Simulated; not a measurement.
La4: results and run times by method

La4 has 4 atoms, and is taken here with a charge of −1 and with spin multiplicity 4, which need not be its ground state. A run at the RPA@PBE/def2-TZVPD level (172 basis functions) needed 42 s, on 4 threads of an Arm Neoverse V1, building on an earlier run. Every run below took under five minutes.

Neighbour distances: La–La 3.46 Å. Single points, computed with an electronic-structure code. Settings: def2-TZVPD (172 functions); unrestricted; no search from other starts; core potential; started from an earlier run. Each run used 4 threads of an Arm Neoverse V1.

Method     Energy (hartree)  Correlation energy (hartree)  Wall time  Notes
BLYP-D4    −126.08385        –                             34 s
PBE-D4     −126.30678        –                             42 s
r²SCAN-D4  −126.25627        –                             98 s
B3LYP-D4   −126.22880        –                             49 s
HSE06-D4   −126.18748        –                             40 s
PBE0-D4    −126.18569        –                             52 s
MP2        −125.27505        −0.82764                      10 s       no frozen orbitals
RPA@PBE    −125.74620        −1.46178                      42 s       no frozen orbitals

No ratio to PBE-D4 is drawn for the higher levels, because of a start from an earlier run. The highest filled level lies above zero in at least one run, where the extra charge is then held only by the finite basis. ⟨S²⟩ of the unrestricted determinant reaches 7.52, against 3.75 for a pure spin state.

The RPA@PBE run was launched with:
    dft run in.yaml --threads 4 --pin off --events-out ev --progress --plain --max-ram 3916MiB

Times are wall-clock times, each measured once on a host shared with other jobs, which makes it rough. The program was a development build of December 2026, and later builds may differ in speed. Results belong to these settings; their convergence is not shown here.
